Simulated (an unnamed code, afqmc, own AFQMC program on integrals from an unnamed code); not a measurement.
# CH2B: results and run times by method

CH2B has 4 atoms, and is taken here as neutral and with spin multiplicity 2. A run at the CCSD(T)/def2-QZVPP level (174 basis functions) needed 13 s in the unnamed code, on one NVIDIA H100 GPU and 1 thread of an AMD EPYC 7R13 (Zen 3).

Neighbour distances: B–C 1.53 Å, C–H 1.09 Å, B–H 1.20 Å. Single points, run with the unnamed code. Settings: unrestricted.

| Method | Basis | Energy (hartree) | Correlation energy (hartree) | Dipole (D) | Wall time | Hardware | Notes |
| --- | --- | --- | --- | --- | --- | --- | --- |
| PBE | cc-pVTZ (88 functions) | −63.87278 | – | – | 20 s | 1 × NVIDIA H100 + 2 threads, AMD EPYC 7R13 (Zen 3) |  |
| r²SCAN | cc-pVTZ (88 functions) | −63.93296 | – | 0.99 | 24 s | 1 × NVIDIA H100 + 2 threads, AMD EPYC 7R13 (Zen 3) | also forces |
| HF | cc-pVTZ (88 functions) | −63.57982 | – | – | 1.4 s | 1 thread, AMD EPYC 7R13 (Zen 3) |  |
| B3LYP | cc-pVTZ (88 functions) | −63.97956 | – | – | 15 s | 1 × NVIDIA H100 + 2 threads, AMD EPYC 7R13 (Zen 3) |  |
| PBE0 | cc-pVTZ (88 functions) | −63.88169 | – | 1.03 | 19 s | 1 × NVIDIA H100 + 2 threads, AMD EPYC 7R13 (Zen 3) | also forces |
| ωB97M-V | cc-pVTZ (88 functions) | −63.93042 | – | 1.02 | 21 s | 1 × NVIDIA H100 + 2 threads, AMD EPYC 7R13 (Zen 3) | also forces |
| B2PLYP | cc-pVTZ (88 functions) | −63.90161 | – | – | 14 s | 1 × NVIDIA H100 + 2 threads, AMD EPYC 7R13 (Zen 3) | 2 frozen orbitals |
| RPA@PBE | cc-pVTZ (88 functions) | −63.95303 | −0.42125 | – | 21 s | 1 × NVIDIA H100 + 2 threads, AMD EPYC 7R13 (Zen 3) | 2 frozen orbitals |
| CCSD(T) | cc-pVTZ (88 functions) | −63.80953 | −0.22970 | – | 20 s | 1 × NVIDIA H100 + 2 threads, AMD EPYC 7R13 (Zen 3) | 2 frozen orbitals; also forces |
| CCSD(T) | def2-QZVPP (174 functions) | −63.82511 | −0.24090 | – | 13 s | 1 × NVIDIA H100 + 1 thread, AMD EPYC 7R13 (Zen 3) | 2 frozen orbitals |

No ratio to PBE/cc-pVTZ is drawn for the higher levels, because of different hardware or settings or searches for a lower state. ⟨S²⟩ of the unrestricted determinant reaches 1.65, against 0.75 for a pure spin state. The T1 diagnostic reaches 0.071, so coupled cluster is less dependable here than usual.

Another geometry was used too. Neighbour distances: B–C 1.35 Å, C–H 1.07 Å, B–H 1.17 Å. Single points, computed with the unnamed code. Each run used 1 thread of an Arm Neoverse V1.

| Method | Basis | Energy (hartree) | Correlation energy (hartree) | Wall time | Notes |
| --- | --- | --- | --- | --- | --- |
| PBE | cc-pVDZ (38 functions) | −63.91661 | – | 0.99 s | unrestricted |
| FIC-NEVPT4(SD)(7,7) | 6-31G (22 functions) | −63.71707 | – | 2.4 s | frozen core; restricted open-shell |
| CCSDT(Q) | cc-pVDZ (38 functions) | −63.81963 | −0.21712 | 14 s | 2 frozen orbitals; unrestricted |

No ratio to PBE/cc-pVDZ is drawn for FIC-NEVPT4(SD)(7,7)/6-31G or CCSDT(Q)/cc-pVDZ, because of different settings or searches for a lower state.

Neighbour distances: B–C 1.53 Å, C–H 1.09 Å, B–H 1.20 Å. Single point, run with afqmc (an in-house AFQMC program). Settings: cc-pVDZ (38 functions); unrestricted; 9 correlated electrons; integrals made beforehand. AFQMC/CISD (phaseless, with the CISD trial state; statistical error 0.69 millihartree) result: energy −63.76276 hartree.

The CCSD(T)/def2-QZVPP run was launched with `dft run in.yaml --threads 1 --pin off --events-out ev --progress --plain --max-ram 16896MiB --backend cuda --devices 0, --max-vram 18GiB`.

Each time is the wall time of a single run on a host shared with other jobs, which makes it rough. Other jobs may have used the GPU too. The times of the unnamed code are those of a development build of December 2026. Unless noted, its times include a search for a lower state from other starts. The results hold for the settings shown, and need not be converged.
